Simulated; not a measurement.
# C2O2 at 8 levels of theory: results, times and hardware

C2O2 has 4 atoms, and is taken here with a charge of +1 and with spin multiplicity 2. A run at the CCSD(T)/def2-TZVPP level (124 basis functions) needed 50 s, on 2 threads of an Arm Neoverse V1. Every run below took under a minute.

Neighbour distances: C–O 1.12 Å. No bond of normal length joins CO and CO, which come within 3.47 Å. Single points, computed with an electronic-structure code. Settings: unrestricted. Hardware for each run: 2 threads of an Arm Neoverse V1.

| Method | Basis | Energy (hartree) | Correlation energy (hartree) | Wall time | Notes |
| --- | --- | --- | --- | --- | --- |
| PBE-D4 | def2-TZVPP (124 functions) | −226.01924 | – | 2.9 s |  |
| r²SCAN-D4 | def2-TZVPP (124 functions) | −226.13631 | – | 5.5 s |  |
| B3LYP-D4 | def2-TZVPP (124 functions) | −226.25203 | – | 1.6 s |  |
| PBE0-D4 | def2-TZVPP (124 functions) | −225.98895 | – | 1.6 s |  |
| ωB97M-V | def2-TZVPP (124 functions) | −226.18387 | – | 4.7 s |  |
| B2PLYP | def2-TZVPP (124 functions) | −226.09640 | – | 3.0 s | 4 frozen orbitals |
| MP2 | def2-QZVPP (228 functions) | −225.81816 | −0.71423 | 21 s | 4 frozen orbitals |
| CCSD(T) | def2-TZVPP (124 functions) | −225.81572 | −0.72167 | 50 s | 4 frozen orbitals |

No ratio to PBE-D4/def2-TZVPP is drawn for the higher levels, because of different settings or searches for a lower state. ⟨S²⟩ of the unrestricted determinant reaches 0.99, against 0.75 for a pure spin state. The T1 diagnostic reaches 0.061, so coupled cluster is less dependable here than usual.

The CCSD(T)/def2-TZVPP run was launched with `dft run in.yaml --threads 2 --pin off --events-out ev --progress --plain --max-ram 4352MiB`.

Each time is the wall time of a single run on a host shared with other jobs, which makes it rough. The program was a development build of December 2026, and later builds may differ in speed. Unless noted, its times include a search for a lower state from other starts. The results hold for the settings shown, and need not be converged.
